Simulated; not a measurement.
# Timings for C2H4BrF: r²SCAN and PBE0

C2H4BrF (SMILES CC(F)Br) has 8 atoms, and is taken here as neutral and with spin multiplicity 3, which need not be its ground state. A run at the PBE0/def2-TZVPD level (207 basis functions) finished in 84 s, on 2 threads of an Intel Xeon at 2.5 GHz (Skylake/Cascade Lake).

Neighbour distances: C–Br 1.96 Å, C–F 1.35 Å, C–C 1.50 Å, C–H 1.10 Å. Single point, computed with an electronic-structure code. Settings: def2-TZVPD (207 functions); unrestricted. PBE0 took 84 s on 2 threads of an Intel Xeon at 2.5 GHz (Skylake/Cascade Lake). Result: energy −2751.99979 hartree.

Another geometry was used too. Neighbour distances: C–Br 1.97 Å, C–F 1.35 Å, C–C 1.51 Å, C–H 1.09 to 1.10 Å. Single point, computed with an electronic-structure code. Settings: def2-SVP (94 functions); unrestricted; no search from other starts. r²SCAN-D4 took 8.7 s on 2 threads of an Intel Xeon at 2.5 GHz (Skylake/Cascade Lake). Result: energy −2751.85851 hartree.

The PBE0/def2-TZVPD run was launched with `dft run input.yaml --threads 2 --pin off --max-ram 4350MiB --events-out events.jsonl --progress --plain --runs-dir runs`.

Times are wall-clock times, each measured once on a host shared with other jobs, which makes it rough. The program was a development build of December 2026, and later builds may differ in speed. Unless noted, its times include a search for a lower state from other starts. Results belong to these settings; their convergence is not shown here.
